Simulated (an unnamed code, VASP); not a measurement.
What HSE06 cost for Rb2ZnO2

The system is a crystal of composition Rb2ZnO2. A run at the HSE06 level (5 atoms, 3×3×3 k mesh) took 24 s in the unnamed code, on 2 threads of an Intel Xeon 6975P-C (Granite Rapids).

Cell: 5 atoms, space group I4/mmm, edges of 3.952, 3.952 and 7.342 Å, angles of 74.4°, 74.4° and 90°, 21.21 Å³ per atom. Single point with forces, stress, DOS, Bader charges, populations and fields on a grid, run with the unnamed code. Settings: plane waves to 420 eV with PAW; a 3×3×3 k mesh; no spin polarisation. HSE06 took 24 s on 2 threads of an Intel Xeon 6975P-C (Granite Rapids). Result: gap 2.92 eV, pressure 0.1 GPa, largest force 2.779 eV/Å.

The forces show that the atoms are well away from equilibrium.

Another cell: 5 atoms, space group I4/mmm, edges of 3.960, 3.960 and 7.232 Å, angles of 74.1°, 74.1° and 90°, 20.91 Å³ per atom. Single point with forces, stress and fields on a grid, run with VASP 6.6.1. Settings: plane waves to 600 eV with PAW (O, Rb_sv, Zn); a 6×6×6 k mesh; no spin polarisation; PBE. Result: gap 2.12 eV, pressure 5.4 GPa, largest force 0.209 eV/Å.

A busy host probably lengthened the run of PBE.

The HSE06 run was launched with:
    dft run input.yaml --threads 2 --pin off --max-ram 5120MiB --backend cpu --events-out ev --progress --plain --runs-dir out

Times are wall-clock times, each measured once on a host shared with other jobs, which makes it rough. The unnamed code was a development build of December 2026, and later builds may differ in speed. Gaps are read on the k mesh, which can miss the band edges. Results belong to these settings; their convergence is not shown here.
